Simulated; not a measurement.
# C6H6SSi: results and run times by method

C6H6SSi (SMILES C#Cc1csc([SiH3])c1) has 14 atoms, and is taken here as neutral and with spin multiplicity 1. A run at the CCSD(T)/def2-SVP level (150 basis functions) needed 28 s, on 4 threads of an Arm Neoverse V2.

Neighbour distances include: C–S 1.72 to 1.75 Å, Si–C 1.88 Å, C–C 1.23 to 1.44 Å, Si–H 1.50 Å. Single points, computed with an electronic-structure code. Each one ran with 4 threads of an Arm Neoverse V2.

| Method | Basis | Energy (hartree) | Correlation energy (hartree) | Wall time | Notes |
| --- | --- | --- | --- | --- | --- |
| MP2 | def2-TZVPP (354 functions) | −918.41713 | −1.23214 | 10 s | 16 frozen orbitals |
| CCSD(T) | def2-SVP (150 functions) | −917.79596 | −1.10717 | 28 s | 16 frozen orbitals |

No ratio is drawn from the two times, since the runs differ in settings.

Another geometry was used too. Neighbour distances include: C–S 1.71 to 1.74 Å, Si–C 1.88 Å, C–C 1.20 to 1.42 Å, Si–H 1.46 Å. Single point, run with an electronic-structure code. Settings: def2-SVP (150 functions); no search from other starts. r²SCAN-D4 took 2.1 s on 4 threads of an Arm Neoverse V2. Result: energy −919.27536 hartree.

The CCSD(T)/def2-SVP run was launched with `dft run input.yaml --threads 4 --pin off --max-ram 7830MiB --events-out events.jsonl --progress --plain --runs-dir runs`.

Times are wall-clock times, each measured once on a host shared with other jobs, which makes it rough. The times of the program are those of a development build of December 2026. Unless noted, its times include a search for a lower state from other starts. The results hold for the settings shown, and need not be converged.
